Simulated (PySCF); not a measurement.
The cost of calculations on TbOCl

TbOCl has 3 atoms, and is taken here with a charge of +1 and with spin multiplicity 1. A run at the TPSS level (62 basis functions) needed 4.1 s in PySCF, on 2 threads of an Arm Neoverse V1, building on an earlier run. Every run below took under ten seconds.

Neighbour distances: Tb–Cl 2.35 Å, Tb–O 1.74 Å. Single points with forces, computed with PySCF 2.14.0. Settings: Tb lcecp-2-SVP with ECP53, O def2-SVP, Cl def2-SVP (62 functions); density fitting; 7 f electrons in the core, outside the multiplicity; started from an earlier run. Each one ran with 2 threads of an Arm Neoverse V1.

Method  Energy (hartree)  HOMO–LUMO gap (eV)  Wall time
TPSS    −578.43826        3.36                4.1 s
HF      −576.82064        11.00               1.3 s

No ratio is drawn from the two times, because of a start from an earlier run.

The TPSS run was launched with:
    OMP_NUM_THREADS=2 python run.py

Each time is the wall time of a single run on a shared host, where other jobs can slow it. The results hold for the settings shown, and need not be converged.
